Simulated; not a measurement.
# Li4S2 at 3 levels of theory: results, times and hardware

Li4S2 has 6 atoms, and is taken here as neutral and with spin multiplicity 3, which need not be its ground state. A run at the PBE0-D4/def2-TZVP level (130 basis functions) took 3.3 s, on 4 threads of an Arm Neoverse V1. Every run below took under ten seconds.

Neighbour distances: Li–S 2.18 to 2.28 Å, Li–Li 2.76 Å. Single points, run with an electronic-structure code. Settings: def2-TZVP (130 functions); unrestricted; no search from other starts. Each one ran with 4 threads of an Arm Neoverse V1.
- PBE-D4 (started from an earlier run): 1.9 s; energy −826.19956 hartree
- r²SCAN-D4 (started from an earlier run): 4.8 s; energy −826.55365 hartree
- PBE0-D4: 3.3 s; energy −826.26684 hartree

No ratio to PBE-D4 is drawn for r²SCAN-D4 or PBE0-D4, because of different settings or a start from an earlier run.

The PBE0-D4 run was launched with `dft run in.yaml --threads 4 --pin off --events-out ev --progress --plain --max-ram 3916MiB`.

Each time is the wall time of a single run on a shared host, where other jobs can slow it. The times of the program are those of a development build of December 2026. The results hold for the settings shown, and need not be converged.
